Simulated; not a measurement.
# How long does PBE0 take for C2H6AlI?

C2H6AlI has 10 atoms, and is taken here with a charge of −1 and with spin multiplicity 2. A run at the PBE0-D4/def2-TZVPD level (230 basis functions) needed 50 s, on 2 threads of an AMD EPYC 7R13 (Zen 3), building on an earlier run.

Neighbour distances: Al–I 2.51 Å, Al–C 1.96 Å, C–H 1.11 Å. Single points, run with an electronic-structure code. Settings: def2-TZVPD (230 functions); unrestricted; no search from other starts; core potential; started from an earlier run. Each run used 2 threads of an AMD EPYC 7R13 (Zen 3).
- PBE-D4: 29 s; energy −619.80891 hartree
- r²SCAN-D4: 61 s; energy −620.10605 hartree
- PBE0-D4: 50 s; energy −619.87034 hartree

No ratio to PBE-D4 is drawn for r²SCAN-D4 or PBE0-D4, because of a start from an earlier run. The highest filled level lies above zero in at least one run, where the extra charge is then held only by the finite basis.

The PBE0-D4 run was launched with `dft run in.yaml --threads 2 --pin off --events-out ev --progress --plain --max-ram 32768MiB --backend cpu`.

Each time is the wall time of a single run on a shared host, where other jobs can slow it. The times of the program are those of a development build of December 2026. The results hold for the settings shown, and need not be converged.
